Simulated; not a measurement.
# BSiH3S2 at 2 levels of theory: results, times and hardware

BSiH3S2 (SMILES B1[SiH2]SS1) has 7 atoms, and is taken here as neutral and with spin multiplicity 3, which need not be its ground state. A run at the PBE0-DH/x2c-TZVPPall level (199 basis functions) finished in 38 s, on 2 threads of an Arm Neoverse V1. Every run below took under a minute.

Neighbour distances include: S–S 2.11 Å, Si–S 2.19 Å, B–S 1.72 Å, B–Si 1.98 Å. The geometry need not be a minimum. Single point, run with an electronic-structure code. Settings: cc-pVDZ (83 functions); unrestricted. RPBE-D3(BJ)-ATM took 9.0 s on 2 threads of an Arm Neoverse V1. Result: energy −1112.40966 hartree.

Another geometry was used too. Neighbour distances include: S–S 2.05 Å, Si–S 2.37 to 2.56 Å, B–S 1.92 Å, B–Si 1.85 Å. The geometry need not be a minimum. Single point with forces, computed with an electronic-structure code. Settings: x2c-TZVPPall (199 functions); unrestricted. PBE0-DH (16 frozen orbitals) took 38 s on 2 threads of an Arm Neoverse V1. Result: energy −1114.76122 hartree.

The PBE0-DH/x2c-TZVPPall run was launched with `dft run in.yaml --threads 2 --pin off --events-out ev --progress --plain --max-ram 4352MiB`.

Each time is the wall time of a single run on a shared host, where other jobs can slow it. The program was a development build of December 2026, and later builds may differ in speed. Unless noted, its times include a search for a lower state from other starts. The results hold for the settings shown, and need not be converged.
